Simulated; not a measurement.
# C3H8B2O at 3 levels of theory: results, times and hardware

C3H8B2O (SMILES BC1(B)COC1) has 14 atoms, and is taken here as neutral and with spin multiplicity 1. A run at the CCSD(T)/def2-SVP level (124 basis functions) needed 12 s, on 2 threads of an Intel Xeon 6975P-C (Granite Rapids). Every run below took under a minute.

Neighbour distances include: C–O 1.43 Å, C–C 1.56 Å, B–C 1.56 Å, C–H 1.10 Å. Single points, computed with an electronic-structure code. Each one ran with 2 threads of an Intel Xeon 6975P-C (Granite Rapids).

| Method | Basis | Energy (hartree) | Correlation energy (hartree) | Wall time | Notes |
| --- | --- | --- | --- | --- | --- |
| MP2 | def2-TZVPP (298 functions) | −243.42553 | −0.93317 | 8.4 s | 6 frozen orbitals |
| CCSD(T) | def2-SVP (124 functions) | −243.06465 | −0.84625 | 12 s | 6 frozen orbitals |

No cost ratio is given, since the runs differ in settings.

Another geometry was used too. Neighbour distances include: C–O 1.43 Å, C–C 1.55 Å, B–C 1.57 Å, C–H 1.09 Å. Single point, computed with an electronic-structure code. Settings: def2-SVP (124 functions); no search from other starts. r²SCAN-D4 took 1.9 s on 2 threads of an Intel Xeon 6975P-C (Granite Rapids). Result: energy −243.61930 hartree, HOMO–LUMO gap 2.77 eV.

The CCSD(T)/def2-SVP run was launched with `dft run input.yaml --threads 2 --pin off --max-ram 5220MiB --events-out events.jsonl --progress --plain --runs-dir runs`.

Times are wall-clock times, each measured once on a host shared with other jobs, which makes it rough. The times of the program are those of a development build of December 2026. Unless noted, its times include a search for a lower state from other starts. The results hold for the settings shown, and need not be converged.
